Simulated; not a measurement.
# CGaSi at 10 levels of theory: results, times and hardware

CGaSi has 3 atoms, and is taken here with a charge of +1 and with spin multiplicity 3, which need not be its ground state. A run at the CCSDT(Q)/cc-pVTZ level (107 basis functions) finished in 36 s, on one NVIDIA H100 GPU and 2 threads of an AMD EPYC 7R13 (Zen 3). Every run below took under a minute.

Neighbour distances: Ga–Si 2.52 Å, Si–C 1.75 Å. Single points, run with an electronic-structure code. Settings: cc-pVTZ (107 functions).

| Method | Energy (hartree) | Correlation energy (hartree) | Wall time | Hardware | Notes |
| --- | --- | --- | --- | --- | --- |
| PBE | −2251.52949 | – | 10 s | 1 × NVIDIA H100 + 2 threads, AMD EPYC 7R13 (Zen 3) | unrestricted |
| r²SCAN | −2251.94696 | – | 8.0 s | 1 × NVIDIA H100 + 2 threads, AMD EPYC 7R13 (Zen 3) | unrestricted; also forces |
| HF | −2249.69162 | – | 17 s | 1 thread, AMD EPYC 7R13 (Zen 3) | unrestricted |
| B3LYP | −2252.08146 | – | 4.8 s | 1 × NVIDIA H100 + 2 threads, AMD EPYC 7R13 (Zen 3) | unrestricted |
| BHLYP | −2251.96607 | – | 1.9 s | 1 × NVIDIA H100 + 2 threads, AMD EPYC 7R13 (Zen 3) | unrestricted |
| PBE0 | −2251.58500 | – | 4.3 s | 1 × NVIDIA H100 + 2 threads, AMD EPYC 7R13 (Zen 3) | unrestricted; also forces |
| B2PLYP | −2251.44291 | – | 6.0 s | 1 × NVIDIA H100 + 2 threads, AMD EPYC 7R13 (Zen 3) | 20 frozen orbitals; unrestricted |
| RPA@PBE | −2250.08289 | −0.47342 | 15 s | 1 × NVIDIA H100 + 2 threads, AMD EPYC 7R13 (Zen 3) | 20 frozen orbitals; unrestricted |
| CCSD(T) | −2249.94642 | −0.25480 | 44 s | 1 × NVIDIA H100 + 2 threads, AMD EPYC 7R13 (Zen 3) | 20 frozen orbitals; unrestricted; also forces |
| CCSDT(Q) | −2249.95378 | −0.30199 | 36 s | 1 × NVIDIA H100 + 2 threads, AMD EPYC 7R13 (Zen 3) | 20 frozen orbitals; restricted open-shell |

No ratio to PBE is drawn for the higher levels, because of different settings or searches for a lower state. ⟨S²⟩ of the unrestricted determinant reaches 2.76, against 2.00 for a pure spin state. The T1 diagnostic reaches 0.082, so coupled cluster is less dependable here than usual.

The CCSDT(Q) run was launched with `dft run in.yaml --threads 2 --pin off --events-out ev --progress --plain --max-ram 16896MiB --backend cuda --devices 0, --max-vram 18GiB`.

Each time is the wall time of a single run on a host shared with other jobs, which makes it rough. Other jobs may have used the GPU too. The program was a development build of December 2026, and later builds may differ in speed. Unless noted, its times include a search for a lower state from other starts. Results belong to these settings; their convergence is not shown here.
